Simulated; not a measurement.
# The cost of calculations on GaC53

The system is a supercell of composition GaC53. A run at the r²SCAN level (54 atoms, 3×3×3 k mesh) took 2.6 min, on 4 threads of an Arm Neoverse V2.

Starting cell: 54 atoms, edges of 7.566 Å, angles of 60°, 5.67 Å³ per atom. Relaxation of the atoms, run with an electronic-structure code. Further output: populations and field gradients. Settings: plane waves to 420 eV with PAW; a 3×3×3 k mesh; spin-polarised. PBE took 13 min on 4 threads of an Arm Neoverse N1. Result: no gap, net moment 0.41 μB.

Cell: 54 atoms, edges of 7.566 Å, angles of 60°, 5.67 Å³ per atom. Its atoms' positions may differ from those above. Single point with forces, stress, populations and field gradients, run with an electronic-structure code. Settings: plane waves to 500 eV with PAW; a 3×3×3 k mesh; spin-polarised. r²SCAN took 2.6 min on 4 threads of an Arm Neoverse V2. Result: no gap, pressure 13.6 GPa, largest force 0.395 eV/Å, net moment 0.41 μB.

The r²SCAN run was launched with `dft run input.yaml --threads 4 --pin off --max-ram 8192MiB --backend cpu --events-out ev --progress --plain --runs-dir out`.

Each time is the wall time of a single run on a shared host, where other jobs can slow it. The program was a development build of December 2026, and later builds may differ in speed. With spin, its times can include a search for a lower state. Some runs may not have reached the lowest state. Results belong to these settings; their convergence is not shown here.
